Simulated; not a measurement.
Timings for GeSbH3F2: r²SCAN, CCSD(T) and more

GeSbH3F2 (SMILES [F][GeH]([F])[SbH2]) has 7 atoms, and is taken here as neutral and with spin multiplicity 1. A run at the CCSD(T)/def2-SVP level (101 basis functions) needed 23 s, on 1 thread of an Intel Xeon Platinum 8259CL (Cascade Lake).

Neighbour distances: Ge–Sb 2.61 Å, Ge–F 1.74 Å, Sb–H 1.72 Å, Ge–H 1.54 Å. Single points, run with an electronic-structure code. Settings: core potential. Hardware for each run: 1 thread of an Intel Xeon Platinum 8259CL (Cascade Lake).

Method   Basis                       Energy (hartree)  Correlation energy (hartree)  HOMO–LUMO gap (eV)  Dipole (D)  Wall time  Notes
PBE0     def2-TZVPD (217 functions)  −2518.47298       –                             6.64                3.17        18 s       also forces
MP2      def2-TZVPP (202 functions)  −2516.53057       −1.10627                      –                   –           11 s       15 frozen orbitals
CCSD(T)  def2-SVP (101 functions)    −2515.64478       −0.75745                      –                   –           23 s       15 frozen orbitals

No ratio to PBE0/def2-TZVPD is drawn for MP2/def2-TZVPP or CCSD(T)/def2-SVP, since the runs differ in settings.

Another geometry was used too. Neighbour distances: Ge–Sb 2.61 Å, Ge–F 1.79 Å, Sb–H 1.70 Å, Ge–H 1.55 Å. Single point, run with an electronic-structure code. Settings: def2-SVP (101 functions); no search from other starts; core potential. r²SCAN-D4 took 3.3 s on 1 thread of an Intel Xeon Platinum 8259CL (Cascade Lake). Result: energy −2518.38492 hartree, HOMO–LUMO gap 4.88 eV.

The CCSD(T)/def2-SVP run was launched with:
    dft run input.yaml --threads 1 --pin off --max-ram 2610MiB --events-out events.jsonl --progress --plain --runs-dir runs

Times are wall-clock times, each measured once on a host shared with other jobs, which makes it rough. The program was a development build of December 2026, and later builds may differ in speed. Unless noted, its times include a search for a lower state from other starts. The results hold for the settings shown, and need not be converged.
